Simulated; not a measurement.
# The cost of calculations on Si127As

The system is a supercell of composition Si127As with a charge of +1 per cell. A run at the HSE06 level (128 atoms, 1×1×1 shifted k mesh) took 87 s, on one NVIDIA GB300 GPU and 8 threads of an Arm Neoverse V2.

Cell: 128 atoms, edges of 15.366 Å, angles of 60°, 20.04 Å³ per atom. Single point with forces, populations and analysis of states, run with an electronic-structure code. Settings: plane waves to 420 eV with PAW; a 1×1×1 shifted k mesh; no spin polarisation; symmetry off. HSE06 took 87 s on one NVIDIA GB300 GPU and 8 threads of an Arm Neoverse V2. Result: gap 1.35 eV, largest force 0.081 eV/Å.

Starting cell: 128 atoms, edges of 15.366 Å, angles of 60°, 20.04 Å³ per atom. Its atoms' positions may differ from those above. Relaxation of the atoms, computed with an electronic-structure code. Further output: populations. Settings: plane waves to 420 eV with PAW; a 1×1×1 shifted k mesh; no spin polarisation; symmetry off. PBEsol took 11 s on one NVIDIA GB300 GPU and 8 threads of an Arm Neoverse V2. Result: gap 0.61 eV.

The HSE06 run was launched with `dft run in.yaml --threads 8 --pin off --max-ram 118750MiB --runs-dir r --events-out ev --progress --plain --backend cuda --devices 0,`.

Each time is the wall time of a single run on a host shared with other jobs, which makes it rough. Other jobs may have used the GPU too. The program was a development build of December 2026, and later builds may differ in speed. Gaps lie between the cell's highest filled and lowest empty level on the k mesh. The results hold for the settings shown, and need not be converged.
